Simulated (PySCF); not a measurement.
# How long does PBE0 take for C6H10BF3?

C6H10BF3 (SMILES C=C(BCCC)C(F)(F)F) has 20 atoms, and is taken here as neutral and with spin multiplicity 1. An NMR calculation at the PBE0/pcSseg-1 level (220 basis functions) needed 40 s in PySCF, on 1 thread of an Arm Neoverse V1.

Neighbour distances include: C–F 1.34 Å, C–C 1.34 to 1.54 Å, B–C 1.56 Å, C–H 1.08 to 1.10 Å. NMR calculation, run with PySCF 2.14.0 (with in-house routines). Settings: pcSseg-1 (220 functions); density fitting; continuum solvent, dimethylsulfoxide. BHandHLYP took 39 s on 1 thread of an Arm Neoverse V1. Result: mean C shielding 99.1 ppm, mean H shielding 28.65 ppm, HOMO–LUMO gap 8.87 eV.

Another geometry was used too. Neighbour distances include: C–F 1.34 to 1.35 Å, C–C 1.33 to 1.53 Å, B–C 1.56 to 1.57 Å, C–H 1.08 to 1.10 Å. NMR calculation, computed with PySCF 2.14.0 (with in-house routines). Settings: pcSseg-1 (220 functions); density fitting; continuum solvent, water. PBE0 took 40 s on 1 thread of an Arm Neoverse V1. Result: mean C shielding 98.8 ppm, mean H shielding 28.48 ppm, HOMO–LUMO gap 6.73 eV.

Times are wall-clock times, each measured once on a shared host, where other jobs can slow it. The results hold for the settings shown, and need not be converged.
